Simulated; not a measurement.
# How long does CCSD(T) take for BSiH3F?

BSiH3F has 6 atoms, and is taken here as neutral and with spin multiplicity 2. A run at the CCSD(T)/def2-TZVPP level (146 basis functions) needed 42 s, on 2 threads of an Arm Neoverse V1.

Neighbour distances: B–Si 1.86 Å, B–F 1.29 Å, Si–H 1.68 Å, H–H 0.75 Å. No bond of normal length joins BSiHF and H2, which come within 3.03 Å. Single points, computed with an electronic-structure code. Settings: def2-TZVPP (146 functions); unrestricted. Hardware for each run: 2 threads of an Arm Neoverse V1.
- PBE-D4: 2.2 s; energy −415.68707 hartree
- r²SCAN-D4: 4.6 s; energy −415.88628 hartree
- B3LYP-D4: 2.7 s; energy −416.00627 hartree
- PBE0-D4: 2.8 s; energy −415.71588 hartree
- ωB97M-V: 9.0 s; energy −415.90351 hartree
- CCSD(T) (7 frozen orbitals): 42 s; energy −415.30065 hartree, correlation energy −0.51543 hartree

No ratio to PBE-D4 is drawn for the higher levels, because of different settings or searches for a lower state.

The CCSD(T) run was launched with `dft run in.yaml --threads 2 --pin off --events-out ev --progress --plain --max-ram 4352MiB`.

Each time is the wall time of a single run on a host shared with other jobs, which makes it rough. The times of the program are those of a development build of December 2026. Unless noted, its times include a search for a lower state from other starts. The results hold for the settings shown, and need not be converged.
